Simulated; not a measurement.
# What BLYP and r²SCAN cost for NpBr3

The system is a periodic cell of composition NpBr3. A relaxation at fixed volume at the r²SCAN-D3(BJ)-ATM+U level (8 atoms, 4×4×6 k mesh) needed 63 s, on 8 threads of an Arm Neoverse V2, building on an earlier run. Every run below took under five minutes.

Starting cell: 8 atoms, edges of 7.845, 7.845 and 4.462 Å, angles of 90°, 90° and 120°, 29.73 Å³ per atom. Relaxations at fixed volume, computed with an electronic-structure code. Further output: populations. Settings: a 4×4×6 k mesh; spin-polarised; started from an earlier run. Hardware for each run: 8 threads of an Arm Neoverse V2.
- BLYP-D3(BJ)+U (plane waves to 420 eV with PAW; U = 4 eV on Np): 31 s; gap 3.28 eV, net moment 8.00 μB
- r²SCAN-D3(BJ)-ATM+U (plane waves to 500 eV with PAW; U = 2 eV on Np): 63 s; gap 3.16 eV, net moment 8.00 μB

No cost ratio is given, since the runs differ in settings.

The r²SCAN-D3(BJ)-ATM+U run was launched with `dft run input.yaml --threads 8 --pin off --max-ram 12288MiB --backend cpu --events-out ev --progress --plain --runs-dir out`.

Each time is the wall time of a single run on a shared host, where other jobs can slow it. The program was a development build of December 2026, and later builds may differ in speed. Gaps are read on the k mesh, which can miss the band edges. Some runs may not have reached the lowest state. Results belong to these settings; their convergence is not shown here.
